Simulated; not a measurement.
# C4H13GeN: results and run times by method

C4H13GeN has 19 atoms, and is taken here as neutral and with spin multiplicity 1. A run at the RPA@PBE/def2-TZVP level (281 basis functions) took 11 s, on 4 threads of an Arm Neoverse V1, building on an earlier run. Every run below took under a minute.

Neighbour distances include: Ge–N 1.83 Å, C–N 1.45 Å, C–C 1.52 to 1.53 Å, Ge–H 1.54 to 1.55 Å. Single points, run with an electronic-structure code. Settings: no search from other starts. Each run used 4 threads of an Arm Neoverse V1.

| Method | Basis | Energy (hartree) | Correlation energy (hartree) | HOMO–LUMO gap (eV) | Dipole (D) | Wall time | Notes |
| --- | --- | --- | --- | --- | --- | --- | --- |
| BLYP-D4 | def2-TZVP (281 functions) | −2292.02697 | – | 4.57 | – | 3.8 s | started from an earlier run |
| PBE-D4 | def2-TZVP (281 functions) | −2291.46338 | – | 4.60 | 0.59 | 4.7 s | started from an earlier run; also forces |
| r²SCAN-D4 | def2-TZVP (281 functions) | −2291.92766 | – | 5.22 | – | 8.0 s | started from an earlier run |
| HF | STO-3G (56 functions) | −2262.71331 | – | 18.83 | – | 0.30 s |  |
| CAM-B3LYP-D4 | def2-TZVP (281 functions) | −2292.08214 | – | 8.94 | – | 7.5 s | started from an earlier run |
| HSE06-D4 | def2-TZVP (281 functions) | −2291.54090 | – | 5.93 | – | 6.5 s | started from an earlier run |
| PBE0-D4 | def2-TZVP (281 functions) | −2291.55486 | – | 6.70 | – | 8.0 s | started from an earlier run |
| MP2 | def2-TZVP (281 functions) | −2290.06729 | −1.14970 | – | – | 7.0 s | 14 frozen orbitals; started from an earlier run |
| RPA@PBE | def2-TZVP (281 functions) | −2290.74124 | −1.90325 | – | – | 11 s | 14 frozen orbitals; started from an earlier run |

No ratio to PBE-D4/def2-TZVP is drawn for the higher levels, since the runs differ in settings.

The RPA@PBE/def2-TZVP run was launched with `dft run in.yaml --threads 4 --pin off --events-out ev --progress --plain --max-ram 4787MiB`.

Times are wall-clock times, each measured once on a shared host, where other jobs can slow it. The program was a development build of December 2026, and later builds may differ in speed. The results hold for the settings shown, and need not be converged.
